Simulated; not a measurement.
# How long does r²SCAN take for CH7AlBN?

CH7AlBN has 11 atoms, and is taken here with a charge of +1 and with spin multiplicity 2. A run at the r²SCAN-D4/def2-SVP level (95 basis functions) needed 4.5 s, on 2 threads of an Arm Neoverse V1. Every run below took under ten seconds.

Neighbour distances include: Al–N 1.85 Å, Al–B 2.16 Å, C–N 1.16 Å, Al–H 1.55 to 1.80 Å. No bond of normal length joins CH5AlBN, H and H, which come within 0.86 Å. Single points, run with an electronic-structure code. Settings: unrestricted. Each one ran with 2 threads of an Arm Neoverse V1.

| Method | Basis | Energy (hartree) | Wall time | Notes |
| --- | --- | --- | --- | --- |
| r²SCAN-D4 | def2-SVP (95 functions) | −363.61526 | 4.5 s | no search from other starts |
| HF | STO-3G (31 functions) | −358.24160 | 0.28 s |  |

No cost ratio is given, since the runs differ in settings. ⟨S²⟩ of the unrestricted determinant reaches 1.22, against 0.75 for a pure spin state.

The r²SCAN-D4/def2-SVP run was launched with `dft run input.yaml --threads 2 --pin off --max-ram 4350MiB --events-out events.jsonl --progress --plain --runs-dir runs`.

Each time is the wall time of a single run on a host shared with other jobs, which makes it rough. The times of the program are those of a development build of December 2026. Unless noted, its times include a search for a lower state from other starts. Results belong to these settings; their convergence is not shown here.
